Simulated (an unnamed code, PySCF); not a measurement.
C4H8O2 at 3 levels of theory: results, times and hardware

C4H8O2 (SMILES CCOCC=O) has 14 atoms, and is taken here as neutral and with spin multiplicity 1. A TDDFT calculation at the PBE0/def2-SVPD level (190 basis functions) finished in 40 s in PySCF, on 1 thread of an Intel Xeon at 2.7 GHz.

Neighbour distances: C–O 1.20 to 1.42 Å, C–C 1.51 to 1.52 Å, C–H 1.09 to 1.11 Å. TDDFT calculations with polarisability, run with PySCF 2.14.0 (with in-house routines). Settings: density fitting.

Method  Basis                      Lowest singlet excitation (eV)  HOMO–LUMO gap (eV)  Wall time  Hardware                         Notes
BLYP    pcSseg-0 (70 functions)    3.66                            3.47                6.0 s      1 thread, Arm Neoverse V2        1 singlet and 5 triplets; Tamm–Dancoff
PBE0    def2-SVPD (190 functions)  4.10                            6.30                40 s       1 thread, Intel Xeon at 2.7 GHz  6 singlets and 2 triplets

No ratio is drawn from the two times, since the runs differ in hardware and settings.

Another geometry was used too. Neighbour distances: C–O 1.20 to 1.41 Å, C–C 1.51 to 1.53 Å, C–H 1.09 to 1.11 Å. Single point, run with the unnamed code. Settings: def2-SVP (124 functions); no search from other starts; r²SCAN-D4 on 4 threads of an Arm Neoverse V1. Result: energy −307.25009 hartree.

The r²SCAN-D4/def2-SVP run was launched with:
    dft run input.yaml --threads 4 --pin off --max-ram 8700MiB --events-out events.jsonl --progress --plain --runs-dir runs

Times are wall-clock times, each measured once on a shared host, where other jobs can slow it. The results hold for the settings shown, and need not be converged.
